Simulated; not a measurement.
# What PBE and CCSD(T) cost for BeHO

BeHO has 3 atoms, and is taken here as neutral and with spin multiplicity 2. A run at the CCSD(T)/def2-QZVPP level (123 basis functions) took 3.6 s, on 4 threads of an Arm Neoverse V1. Every run below took under a minute.

Neighbour distances: Be–O 1.38 Å, O–H 0.94 Å. The geometry need not be a minimum. Single points, run with an electronic-structure code.

| Method | Basis | Energy (hartree) | Correlation energy (hartree) | Wall time | Hardware | Notes |
| --- | --- | --- | --- | --- | --- | --- |
| BLYP | 6-31G (20 functions) | −90.52514 | – | 0.33 s | 1 thread, Arm Neoverse V2 | unrestricted |
| PBE | 6-31G (20 functions) | −90.42836 | – | 0.33 s | 1 thread, Arm Neoverse V2 | unrestricted |
| r²SCAN | 6-31G (20 functions) | −90.49609 | – | 0.84 s | 1 thread, Arm Neoverse V2 | unrestricted |
| HF | 6-31G (20 functions) | −90.07135 | – | 0.09 s | 1 thread, Arm Neoverse V2 | unrestricted |
| B3LYP | 6-31G (20 functions) | −90.55050 | – | 0.33 s | 1 thread, Arm Neoverse V2 | unrestricted |
| PBE0 | 6-31G (20 functions) | −90.43418 | – | 0.33 s | 1 thread, Arm Neoverse V2 | unrestricted |
| ωB97M-V | 6-31G (20 functions) | −90.50476 | – | 1.4 s | 1 thread, Arm Neoverse V2 | unrestricted |
| B2PLYP | 6-31G (20 functions) | −90.43617 | – | 0.39 s | 1 thread, Arm Neoverse V2 | 2 frozen orbitals; unrestricted |
| MP2 | def2-SVP (28 functions) | −90.27457 | −0.20828 | 0.21 s | 1 thread, Intel Xeon Platinum 8581C (Emerald Rapids) | 1 frozen orbital; unrestricted; scalar-relativistic; also forces |
| RPA@PBE | 6-31G (20 functions) | −90.27465 | −0.21541 | 0.45 s | 1 thread, Arm Neoverse V2 | 2 frozen orbitals; unrestricted |
| FIC-NEVPT4(SD)(3,7) | 6-31G (20 functions) | −90.21342 | – | 2.1 s | 1 thread, Intel Xeon at 2.6 GHz | frozen core; restricted open-shell |
| CCSD(T) | 6-31G (20 functions) | −90.21555 | −0.14421 | 0.27 s | 1 thread, Arm Neoverse V2 | 2 frozen orbitals; unrestricted |
| CCSD(T) | def2-QZVPP (123 functions) | −90.44705 | −0.30304 | 3.6 s | 4 threads, Arm Neoverse V1 | 2 frozen orbitals; unrestricted |
| CCSDT(Q) | 6-31G (20 functions) | −90.21636 | −0.14501 | 2.3 s | 1 thread, Arm Neoverse V2 | 2 frozen orbitals; unrestricted |
| CCSDTQ | 6-31G (20 functions) | −90.21628 | −0.14494 | 23 s | 1 thread, Arm Neoverse V2 | 2 frozen orbitals; unrestricted |
| CCSDTQ | cc-pVDZ (33 functions) | −90.32694 | −0.22492 | 17 s | 1 × NVIDIA H100 + 2 threads, AMD EPYC 7R13 (Zen 3) | 2 frozen orbitals; unrestricted |
| full CI | 6-31G (20 functions) | −90.21627 | – | 48 s | 1 thread, Arm Neoverse V2 | 2 frozen orbitals; restricted open-shell |

No ratio to PBE/6-31G is drawn for the higher levels, because of different hardware or settings or searches for a lower state. CCSDTQ/6-31G lies 0.73 millihartree below CCSD(T)/6-31G.

The CCSD(T)/def2-QZVPP run was launched with `dft run in.yaml --threads 4 --pin off --events-out ev --progress --plain --max-ram 9574MiB`.

Times are wall-clock times, each measured once on a host shared with other jobs, which makes it rough. Other jobs may have used the GPU too. The program was a development build of December 2026, and later builds may differ in speed. Unless noted, its times include a search for a lower state from other starts. The results hold for the settings shown, and need not be converged.
